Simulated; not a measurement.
The cost of calculations on C4H12Cl2In2S2

C4H12Cl2In2S2 has 22 atoms, and is taken here with a charge of −1 and with spin multiplicity 2. A run at the PBE0-D3(BJ)/STO-3G level (122 basis functions) needed 11 s, on 11 threads of an AMD EPYC 7R13 (Zen 3). Every run below took under a minute.

Neighbour distances include: In–Cl 2.33 Å, In–S 2.59 Å, In–C 2.15 Å, C–C 1.52 Å. Single points, run with an electronic-structure code. Settings: unrestricted.

Method       Basis                         Energy (hartree)  Wall time  Hardware                                             Notes
wPBEh        x2c-TZVPPall (580 functions)  −13642.46244      18 s       1 × NVIDIA H100 + 11 threads, AMD EPYC 7R13 (Zen 3)  also forces
PBE0-D3(BJ)  STO-3G (122 functions)        −13224.39905      11 s       11 threads, AMD EPYC 7R13 (Zen 3)

No ratio is drawn from the two times, since the runs differ in hardware and settings.

The PBE0-D3(BJ)/STO-3G run was launched with:
    dft run in.yaml --threads 11 --pin off --events-out ev --progress --plain --max-ram 174080MiB --backend cpu

Each time is the wall time of a single run on a host shared with other jobs, which makes it rough. The program was a development build of December 2026, and later builds may differ in speed. Unless noted, its times include a search for a lower state from other starts. Results belong to these settings; their convergence is not shown here.
